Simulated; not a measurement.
# AgSiNO at 3 levels of theory: results, times and hardware

AgSiNO has 4 atoms, and is taken here as neutral and with spin multiplicity 1. A run at the CCSD(T)/def2-TZVPP level (160 basis functions) finished in 3.1 min, on 1 thread of an Intel Xeon at 2.5 GHz (Skylake/Cascade Lake). Every run below took under five minutes.

Neighbour distances include: Ag–Si 2.54 Å, Ag–N 2.04 Å, Si–O 1.65 Å, Si–N 1.73 Å. Single points, computed with an electronic-structure code. Hardware for each run: 1 thread of an Intel Xeon at 2.5 GHz (Skylake/Cascade Lake).

| Method | Basis | Energy (hartree) | Wall time | Notes |
| --- | --- | --- | --- | --- |
| r²SCAN-D4 | def2-SVP (77 functions) | −566.08494 | 3.9 s | no search from other starts; core potential |
| HF | STO-3G (46 functions) | −5559.61934 | 4.8 s |  |

No cost ratio is given, since the runs differ in settings.

Another geometry was used too. Neighbour distances include: Ag–Si 2.98 Å, Ag–N 2.12 Å, Si–O 1.74 Å, Si–N 1.78 Å. Single point, run with an electronic-structure code. Settings: def2-TZVPP (160 functions); core potential. CCSD(T) (7 frozen orbitals) took 3.1 min on 1 thread of an Intel Xeon at 2.5 GHz (Skylake/Cascade Lake). Result: energy −565.54704 hartree, correlation energy −1.24707 hartree.

The CCSD(T)/def2-TZVPP run was launched with `dft run input.yaml --threads 1 --pin off --max-ram 2610MiB --events-out events.jsonl --progress --plain --runs-dir runs`.

Each time is the wall time of a single run on a host shared with other jobs, which makes it rough. The program was a development build of December 2026, and later builds may differ in speed. Unless noted, its times include a search for a lower state from other starts. Results belong to these settings; their convergence is not shown here.
